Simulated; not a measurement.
# ZrPH4OF3 at 2 levels of theory: results, times and hardware

ZrPH4OF3 has 10 atoms, and is taken here as neutral and with spin multiplicity 1. A geometry optimisation at the BHLYP/def2-SVP level (125 basis functions) took 3.4 min, on 4 threads of an Intel Xeon Platinum 8259CL (Cascade Lake).

Neighbour distances at the start: Zr–P 2.58 Å, Zr–F 1.89 to 1.90 Å, P–H 1.42 Å, O–H 0.96 to 0.98 Å. No bond of normal length joins ZrPH2F3 and H2O, which come within 2.62 Å. Geometry optimisation, computed with an electronic-structure code. Settings: def2-SVP (125 functions); core potential. BHLYP took 3.4 min on 4 threads of an Intel Xeon Platinum 8259CL (Cascade Lake). Result: energy −765.20085 hartree, dipole 5.37 D.

Neighbour distances at the start: Zr–P 2.59 Å, Zr–F 1.90 to 1.91 Å, P–H 1.41 to 1.42 Å, O–H 0.95 to 0.97 Å. No bond of normal length joins ZrPH2F3 and H2O, which come within 2.63 Å. Geometry optimisation, run with an electronic-structure code. Settings: def2-SVP (125 functions); core potential. HF took 68 s on 2 threads of an Arm Neoverse V1. Result: energy −762.65235 hartree, dipole 5.67 D.

The BHLYP run was launched with `dft run input.yaml --threads 4 --pin off --max-ram 5120MiB --backend cpu --events-out ev --progress --plain --runs-dir out`.

Times are wall-clock times, each measured once on a shared host, where other jobs can slow it. The program was a development build of December 2026, and later builds may differ in speed. Unless noted, its times include a search for a lower state from other starts. Results belong to these settings; their convergence is not shown here.
